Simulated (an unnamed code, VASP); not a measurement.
# BaHg2O3: results and run times by method

The system is a crystal of composition BaHg2O3. A relaxation of cell and atoms at the r²SCAN+rVV10 level (6 atoms, 8×8×8 k mesh) finished in 3.3 h in VASP, with 1 MPI rank on an Intel Xeon.

Starting cell: 6 atoms, space group Immm, edges of 6.020 Å, angles of 145.7°, 127.4° and 64.3°, 16.09 Å³ per atom. Relaxation of cell and atoms, run with VASP 6.6.1. Settings: plane waves to 660 eV with PAW (Ba_sv, Hg, O); an 8×8×8 k mesh; no spin polarisation. r²SCAN+rVV10 took 3.3 h with 1 MPI rank on an Intel Xeon. Result: relaxed volume 16.52 Å³/atom, no gap.

The time of r²SCAN+rVV10 includes a first relaxation with PBE, which took 50 min.

Starting cell: 6 atoms, space group P1, edges of 6.112, 6.058 and 6.100 Å, angles of 145.8°, 128.7° and 63.6°, 16.29 Å³ per atom. Relaxation of cell and atoms, computed with the unnamed code. Settings: plane waves to 420 eV with PAW; a 6×6×6 k mesh; no spin polarisation; PBEsol. Result: relaxed volume 17.02 Å³/atom, gap 1.33 eV.

Each step of the r²SCAN+rVV10 run was launched with `mpirun -np 1 vasp_std > vasp.out`.

Each time is the wall time of a single run on a shared host, where other jobs can slow it. The unnamed code was a development build of December 2026. Gaps are read on the k mesh, which can miss the band edges. Results belong to these settings; their convergence is not shown here.
